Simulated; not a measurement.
# What HF and r²SCAN cost for CH3Si2

CH3Si2 (SMILES C=[Si]=[Si-2].[H+]) has 6 atoms, and is taken here with a charge of −1 and with spin multiplicity 1. A run at the r²SCAN-D4/def2-SVPD level (92 basis functions) needed 1.2 s, on 1 thread of an Intel Xeon 6975P-C (Granite Rapids).

Neighbour distances: Si–Si 2.16 Å, Si–C 1.78 Å, C–H 1.09 Å. No bond of normal length joins CH2Si2 and H, which come within 2.07 Å. Single points, run with an electronic-structure code. Each run used 1 thread of an Intel Xeon 6975P-C (Granite Rapids).

| Method | Basis | Energy (hartree) | HOMO–LUMO gap (eV) | Wall time | Notes |
| --- | --- | --- | --- | --- | --- |
| r²SCAN-D4 | def2-SVPD (92 functions) | −618.48142 | 0.30 | 1.2 s | no search from other starts |
| HF | STO-3G (26 functions) | −609.84974 | – | 0.12 s |  |

No cost ratio is given, since the runs differ in settings. The highest filled level lies above zero in at least one run, where the extra charge is then held only by the finite basis.

The r²SCAN-D4/def2-SVPD run was launched with `dft run input.yaml --threads 1 --pin off --max-ram 2610MiB --events-out events.jsonl --progress --plain --runs-dir runs`.

Each time is the wall time of a single run on a host shared with other jobs, which makes it rough. The program was a development build of December 2026, and later builds may differ in speed. Unless noted, its times include a search for a lower state from other starts. Results belong to these settings; their convergence is not shown here.
